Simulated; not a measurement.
# Si2H6O2: results and run times by method

Si2H6O2 (SMILES [OH2+][SiH2]O[SiH2]) has 10 atoms, and is taken here with a charge of +1 and with spin multiplicity 2. A run at the CCSD(T)/def2-SVP level (94 basis functions) finished in 11 s, on 2 threads of an Intel Xeon 6975P-C (Granite Rapids).

Neighbour distances: Si–O 1.60 to 1.88 Å, Si–H 1.47 to 1.49 Å, O–H 0.98 Å. Single points, computed with an electronic-structure code. Settings: unrestricted. Hardware for each run: 2 threads of an Intel Xeon 6975P-C (Granite Rapids).
- PBE0 (def2-TZVPD, 220 functions; also forces): 6.3 s; energy −732.49692 hartree
- MP2 (def2-TZVPP, 230 functions; 12 frozen orbitals): 5.7 s; energy −731.69976 hartree, correlation energy −0.69305 hartree
- CCSD(T) (def2-SVP, 94 functions; 12 frozen orbitals): 11 s; energy −731.20107 hartree, correlation energy −0.60056 hartree

No ratio to PBE0/def2-TZVPD is drawn for MP2/def2-TZVPP or CCSD(T)/def2-SVP, since the runs differ in settings.

Another geometry was used too. Neighbour distances: Si–O 1.57 to 1.98 Å, Si–H 1.44 to 1.45 Å, O–H 0.97 Å. Single point, computed with an electronic-structure code. Settings: def2-SVP (94 functions); unrestricted; no search from other starts. r²SCAN-D4 took 1.4 s on 2 threads of an Intel Xeon 6975P-C (Granite Rapids). Result: energy −732.37326 hartree.

The CCSD(T)/def2-SVP run was launched with `dft run input.yaml --threads 2 --pin off --max-ram 4350MiB --events-out events.jsonl --progress --plain --runs-dir runs`.

Times are wall-clock times, each measured once on a host shared with other jobs, which makes it rough. The program was a development build of December 2026, and later builds may differ in speed. Unless noted, its times include a search for a lower state from other starts. The results hold for the settings shown, and need not be converged.
